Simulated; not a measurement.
# C6H16Si: results and run times by method

C6H16Si has 23 atoms, and is taken here as neutral and with spin multiplicity 3, which need not be its ground state. A run at the PBE0-D4/def2-TZVP level (319 basis functions) finished in 1.8 min, on 4 threads of an Intel Xeon at 2.5 GHz. Every run below took under five minutes.

Neighbour distances: Si–C 1.89 to 1.90 Å, C–C 1.53 to 1.54 Å, Si–H 1.51 Å, C–H 1.11 Å. Single points, computed with an electronic-structure code. Settings: def2-TZVP (319 functions); unrestricted; no search from other starts. Each one ran with 4 threads of an Intel Xeon at 2.5 GHz.
- PBE-D4 (started from an earlier run): 47 s; energy −527.14120 hartree
- r²SCAN-D4 (started from an earlier run): 1.7 min; energy −527.43714 hartree
- PBE0-D4: 1.8 min; energy −527.19920 hartree

No ratio to PBE-D4 is drawn for r²SCAN-D4 or PBE0-D4, because of different settings or a start from an earlier run.

The PBE0-D4 run was launched with `dft run in.yaml --threads 4 --pin off --events-out ev --progress --plain --max-ram 4787MiB`.

Each time is the wall time of a single run on a host shared with other jobs, which makes it rough. The times of the program are those of a development build of December 2026. Results belong to these settings; their convergence is not shown here.
